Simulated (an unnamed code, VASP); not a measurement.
# K3BiCl6: results and run times by method

The system is a crystal of composition K3BiCl6. A relaxation of cell and atoms at the r²SCAN+rVV10 level (10 atoms, 4×4×4 k mesh) finished in 66 min in VASP, with 1 MPI rank on an Intel Xeon.

Starting cell: 10 atoms, space group Fm-3m, edges of 7.899 Å, angles of 60°, 34.85 Å³ per atom. Relaxation of cell and atoms, run with VASP 6.6.1. Settings: plane waves to 550 eV with PAW (Bi_d, Cl, K_sv); a 4×4×4 k mesh; no spin polarisation. r²SCAN+rVV10 took 66 min with 1 MPI rank on an Intel Xeon. Result: relaxed volume 34.59 Å³/atom, gap 4.47 eV.

The time of r²SCAN+rVV10 includes a first relaxation with PBE, which took 9.3 min.

Starting cell: 10 atoms, space group Fm-3m, edges of 7.949 Å, angles of 60°, 35.51 Å³ per atom. Relaxation of cell and atoms, computed with the unnamed code. Settings: plane waves to 420 eV with PAW; a 4×4×4 k mesh; no spin polarisation; PBE. Result: relaxed volume 36.84 Å³/atom, gap 4.00 eV.

Each step of the r²SCAN+rVV10 run was launched with `mpirun -np 1 vasp_std > vasp.out`.

Each time is the wall time of a single run on a shared host, where other jobs can slow it. Gaps are read on the k mesh, which can miss the band edges. The results hold for the settings shown, and need not be converged.
